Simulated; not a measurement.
# The cost of calculations on Zn31S32

The system is a supercell of composition Zn31S32 with a charge of +1 per cell. A run at the HSE06 level (63 atoms, 1×1×1 shifted k mesh) needed 2.2 min, on one NVIDIA H100 GPU and 4 threads of an AMD EPYC 7R13 (Zen 3).

Cell: 63 atoms, edges of 10.713 Å, angles of 90°, 19.51 Å³ per atom. Single point with forces, populations, fields on a grid and analysis of states, run with an electronic-structure code. Settings: plane waves to 420 eV with PAW; a 1×1×1 shifted k mesh; spin-polarised; symmetry off. HSE06 took 2.2 min on one NVIDIA H100 GPU and 4 threads of an AMD EPYC 7R13 (Zen 3). Result: largest force 0.286 eV/Å.

At one k point in this cell, the results of HSE06 may be off.

Starting cell: 63 atoms, edges of 10.713 Å, angles of 90°, 19.51 Å³ per atom. Its atoms' positions may differ from those above. Relaxation of the atoms, computed with an electronic-structure code. Further output: populations. Settings: plane waves to 420 eV with PAW; a 1×1×1 shifted k mesh; spin-polarised; symmetry off. PBEsol took 8.0 s on one NVIDIA H100 GPU and 4 threads of an AMD EPYC 7R13 (Zen 3). Result: no gap, net moment 1.00 μB.

The HSE06 run was launched with `dft run in.yaml --threads 4 --pin off --max-ram 42750MiB --runs-dir r --events-out ev --progress --plain --backend cuda --devices 0, --max-vram 37GiB`.

Each time is the wall time of a single run on a shared host, where other jobs can slow it. Other jobs may have used the GPU too. The times of the program are those of a development build of December 2026. With spin, its times can include a search for a lower state. The 1×1×1 mesh is coarse, and a denser one would cost more. Some runs may not have reached the lowest state. The results hold for the settings shown, and need not be converged.
